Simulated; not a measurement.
TiSi4: results and run times by method

TiSi4 has 5 atoms, and is taken here as neutral and with spin multiplicity 1. A run at the RPA@PBE/def2-TZVP level (193 basis functions) finished in 6.0 s, on 4 threads of an Arm Neoverse V2, building on an earlier run. Every run below took under a minute.

Neighbour distances: Ti–Si 2.37 Å, Si–Si 2.43 to 2.46 Å. Single points, computed with an electronic-structure code. Settings: no search from other starts. Each one ran with 4 threads of an Arm Neoverse V2.

Method     Basis                      Energy (hartree)  Correlation energy (hartree)  HOMO–LUMO gap (eV)  Dipole (D)  Wall time  Notes
PBE-D4     def2-TZVP (193 functions)  −2006.63614       –                             1.74                –           2.9 s      started from an earlier run
r²SCAN-D4  def2-TZVP (193 functions)  −2007.26826       –                             1.87                6.45        8.5 s      started from an earlier run; also forces
HF         6-31G (79 functions)       −2003.65605       –                             6.33                –           1.4 s
B3LYP-D4   6-31G (79 functions)       −2007.20499       –                             2.85                –           1.6 s
PBE0-D4    def2-TZVP (193 functions)  −2006.70801       –                             3.24                –           4.8 s      started from an earlier run
ωB97M-V    def2-TZVP (193 functions)  −2007.21743       –                             6.25                –           24 s       started from an earlier run
B2PLYP     def2-TZVP (193 functions)  −2006.77042       –                             –                   –           11 s       25 frozen orbitals; started from an earlier run
MP2        def2-TZVP (193 functions)  −2004.83657       −0.89123                      –                   –           35 s       25 frozen orbitals; started from an earlier run
RPA@PBE    def2-TZVP (193 functions)  −2005.22837       −1.39050                      –                   –           6.0 s      25 frozen orbitals; started from an earlier run

With matching settings and hardware, B3LYP-D4/6-31G took about 1.1 times as long as HF/6-31G. No ratio to HF/6-31G is drawn for the other higher levels, since the runs differ in settings.

The RPA@PBE/def2-TZVP run was launched with:
    dft run in.yaml --threads 4 --pin off --events-out ev --progress --plain --max-ram 4787MiB

Times are wall-clock times, each measured once on a shared host, where other jobs can slow it. The program was a development build of December 2026, and later builds may differ in speed. The results hold for the settings shown, and need not be converged.
